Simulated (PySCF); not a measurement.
# C6H4F3S at 2 levels of theory: results, times and hardware

C6H4F3S (SMILES FC(F)(F)Sc1cc[cH-]c1) has 14 atoms, and is taken here with a charge of −1 and with spin multiplicity 1. An NMR calculation at the PBE0/pcSseg-1 level (197 basis functions) took 26 s in PySCF, on 1 thread of an Arm Neoverse V1. Every run below took under a minute.

Neighbour distances: C–S 1.74 to 1.85 Å, C–F 1.34 to 1.35 Å, C–C 1.38 to 1.41 Å, C–H 1.08 Å. NMR calculations, computed with PySCF 2.14.0 (with in-house routines). Settings: density fitting.
- BP86 (def2-SVP, 164 functions; also field gradients): 41 s on 1 thread of an Intel Xeon Platinum 8488C (Sapphire Rapids); mean C shielding 86.1 ppm, mean H shielding 26.32 ppm, HOMO–LUMO gap 4.10 eV
- PBE0 (pcSseg-1, 197 functions): 26 s on 1 thread of an Arm Neoverse V1; mean C shielding 73.4 ppm, mean H shielding 25.85 ppm, HOMO–LUMO gap 5.81 eV

No cost ratio is given, since the runs differ in hardware and settings.

Each time is the wall time of a single run on a shared host, where other jobs can slow it. Results belong to these settings; their convergence is not shown here.
